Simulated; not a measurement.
# Mg6CdZnO8 at 2 levels of theory: results, times and hardware

The system is a crystal of composition Mg6CdZnO8. A run at the r²SCAN level (16 atoms, 5×5×3 k mesh) took 35 s, on 1 thread of an Arm Neoverse V1. Every run below took under a minute.

Cell: 16 atoms, space group P4/mmm, edges of 4.368, 4.368 and 8.676 Å, angles of 90°, 10.35 Å³ per atom. Single points with forces, stress, populations and field gradients, computed with an electronic-structure code. Settings: a 5×5×3 k mesh; no spin polarisation. Each run used 1 thread of an Arm Neoverse V1.

| Method | Basis | Gap (eV) | Pressure (GPa) | Largest force (eV/Å) | Wall time |
| --- | --- | --- | --- | --- | --- |
| PBE | PAW, 420 eV | 1.63 | −0.2 | 0.013 | 18 s |
| r²SCAN | PAW, 500 eV | 2.26 | −5.7 | 0.061 | 35 s |

No ratio is drawn from the two times, since the runs differ in settings.

The r²SCAN run was launched with `dft run input.yaml --threads 1 --pin off --max-ram 2560MiB --backend cpu --events-out ev --progress --plain --runs-dir out`.

Times are wall-clock times, each measured once on a shared host, where other jobs can slow it. The times of the program are those of a development build of December 2026. Gaps are read on the k mesh, which can miss the band edges. The results hold for the settings shown, and need not be converged.
